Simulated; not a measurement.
# COSSe: results and run times by method

COSSe has 4 atoms, and is taken here as neutral and with spin multiplicity 1. A run at the CCSD(T)/def2-TZVPP level (152 basis functions) needed 2.9 min, on 2 threads of an Arm Neoverse V2.

Neighbour distances: Se–S 2.03 Å, C–O 1.12 Å. No bond of normal length joins SeS and CO, which come within 3.34 Å. Single points, computed with an electronic-structure code. Settings: def2-TZVPP (152 functions). Each run used 2 threads of an Arm Neoverse V2.

| Method | Energy (hartree) | Correlation energy (hartree) | HOMO–LUMO gap (eV) | Wall time | Notes |
| --- | --- | --- | --- | --- | --- |
| PBE-D4 | −2912.43167 | – | – | 5.5 s |  |
| r²SCAN-D4 | −2912.97572 | – | – | 12 s |  |
| B3LYP-D4 | −2913.13813 | – | – | 8.0 s |  |
| PBE0-D4 | −2912.52668 | – | 1.32 | 8.5 s |  |
| ωB97M-V | −2912.90278 | – | – | 24 s |  |
| CCSD(T) | −2910.97354 | −0.84683 | – | 2.9 min | 16 frozen orbitals |

With matching settings and hardware, r²SCAN-D4 took about 2.1 times as long as PBE-D4, ωB97M-V about 4.3 times and CCSD(T) about 31 times.

The CCSD(T) run was launched with `dft run in.yaml --threads 2 --pin off --events-out ev --progress --plain --max-ram 4352MiB`.

Each time is the wall time of a single run on a host shared with other jobs, which makes it rough. The program was a development build of December 2026, and later builds may differ in speed. Unless noted, its times include a search for a lower state from other starts. The results hold for the settings shown, and need not be converged.
